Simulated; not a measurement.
# How long does CCSD(T) take for CH3ClF2Sn?

CH3ClF2Sn (SMILES F[CH2][SnH]([F])[Cl]) has 8 atoms, and is taken here as neutral and with spin multiplicity 1. A run at the CCSD(T)/def2-SVP level (101 basis functions) needed 7.2 s, on 2 threads of an Intel Xeon 6975P-C (Granite Rapids). Every run below took under ten seconds.

Neighbour distances include: Sn–Cl 2.36 Å, Sn–F 1.95 Å, Sn–C 2.19 Å, C–F 1.37 Å. Single points, computed with an electronic-structure code. Settings: core potential. Hardware for each run: 2 threads of an Intel Xeon 6975P-C (Granite Rapids).

| Method | Basis | Energy (hartree) | Correlation energy (hartree) | HOMO–LUMO gap (eV) | Dipole (D) | Wall time | Notes |
| --- | --- | --- | --- | --- | --- | --- | --- |
| PBE0 | def2-TZVPD (246 functions) | −913.89033 | – | 7.18 | 2.21 | 6.3 s | also forces |
| MP2 | def2-TZVPP (227 functions) | −912.69392 | −1.17854 | – | – | 3.9 s | 12 frozen orbitals |
| CCSD(T) | def2-SVP (101 functions) | −911.84667 | −0.80334 | – | – | 7.2 s | 12 frozen orbitals |

No ratio to PBE0/def2-TZVPD is drawn for MP2/def2-TZVPP or CCSD(T)/def2-SVP, since the runs differ in settings.

Another geometry was used too. Neighbour distances include: Sn–Cl 2.30 Å, Sn–F 1.99 Å, Sn–C 2.25 Å, C–F 1.35 Å. Single point, computed with an electronic-structure code. Settings: def2-SVP (101 functions); no search from other starts; core potential. r²SCAN-D4 took 1.0 s on 2 threads of an Intel Xeon 6975P-C (Granite Rapids). Result: energy −913.74184 hartree, HOMO–LUMO gap 5.09 eV.

The CCSD(T)/def2-SVP run was launched with `dft run input.yaml --threads 2 --pin off --max-ram 4350MiB --events-out events.jsonl --progress --plain --runs-dir runs`.

Times are wall-clock times, each measured once on a host shared with other jobs, which makes it rough. The times of the program are those of a development build of December 2026. Unless noted, its times include a search for a lower state from other starts. Results belong to these settings; their convergence is not shown here.
